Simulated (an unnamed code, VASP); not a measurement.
# The cost of calculations on Cs2LiI3

The system is a crystal of composition Cs2LiI3. A relaxation of cell and atoms at the r²SCAN+rVV10 level (6 atoms, 6×6×6 k mesh) took 3.5 min in the unnamed code, on 2 threads of an Arm Neoverse V2.

Starting cell: 6 atoms, space group Immm, edges of 10.286 Å, angles of 151.4°, 147.2° and 44.1°, 46.88 Å³ per atom. Relaxation of cell and atoms, computed with the unnamed code. Further output: fields on a grid. Settings: plane waves to 500 eV with PAW; a 6×6×6 k mesh; no spin polarisation. r²SCAN+rVV10 took 3.5 min on 2 threads of an Arm Neoverse V2. Result: relaxed volume 47.55 Å³/atom, gap 3.77 eV.

The cell is the same as at the start above. Single point with forces and stress, run with VASP 6.6.1. Settings: plane waves to 750 eV with PAW (Cs_sv, I, Li_sv); a 6×6×6 k mesh; no spin polarisation; PBEsol, with 1 MPI rank on an AMD EPYC (Zen 5). Result: gap 3.37 eV, pressure 0.0 GPa, largest force 0.005 eV/Å.

The r²SCAN+rVV10 run was launched with `dft run input.yaml --threads 2 --pin off --max-ram 2211MiB --backend cpu --events-out ev --progress --plain --runs-dir out`.

Times are wall-clock times, each measured once on a shared host, where other jobs can slow it. The unnamed code was a development build of December 2026, and later builds may differ in speed. Gaps are read on the k mesh, which can miss the band edges. Results belong to these settings; their convergence is not shown here.
